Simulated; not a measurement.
# What PBE and CCSD(T) cost for SbH3Cl

SbH3Cl (SMILES [Cl-].[SbH3]) has 5 atoms, and is taken here with a charge of −1 and with spin multiplicity 1. A run at the CCSD(T)/def2-TZVPPD level (158 basis functions) needed 25 s, on 2 threads of an Arm Neoverse V2.

Neighbour distances: Sb–H 1.71 to 1.79 Å. No bond of normal length joins Cl and SbH3, which come within 3.31 Å. Single points, run with an electronic-structure code. Settings: def2-TZVPPD (158 functions); core potential. Each run used 2 threads of an Arm Neoverse V2.
- PBE-D4: 1.2 s; energy −702.13305 hartree
- r²SCAN-D4: 2.6 s; energy −702.39035 hartree
- B3LYP-D4: 1.8 s; energy −702.44405 hartree
- PBE0-D4: 1.6 s; energy −702.18108 hartree, HOMO–LUMO gap 5.11 eV
- ωB97M-V: 6.0 s; energy −702.25288 hartree
- CCSD(T) (9 frozen orbitals): 25 s; energy −701.18124 hartree, correlation energy −0.62399 hartree

On like hardware and at like settings, r²SCAN-D4 took about 2.1 times as long as PBE-D4, ωB97M-V about 5.0 times and CCSD(T) about 21 times.

The CCSD(T) run was launched with `dft run in.yaml --threads 2 --pin off --events-out ev --progress --plain --max-ram 5222MiB`.

Each time is the wall time of a single run on a shared host, where other jobs can slow it. The program was a development build of December 2026, and later builds may differ in speed. Unless noted, its times include a search for a lower state from other starts. Results belong to these settings; their convergence is not shown here.
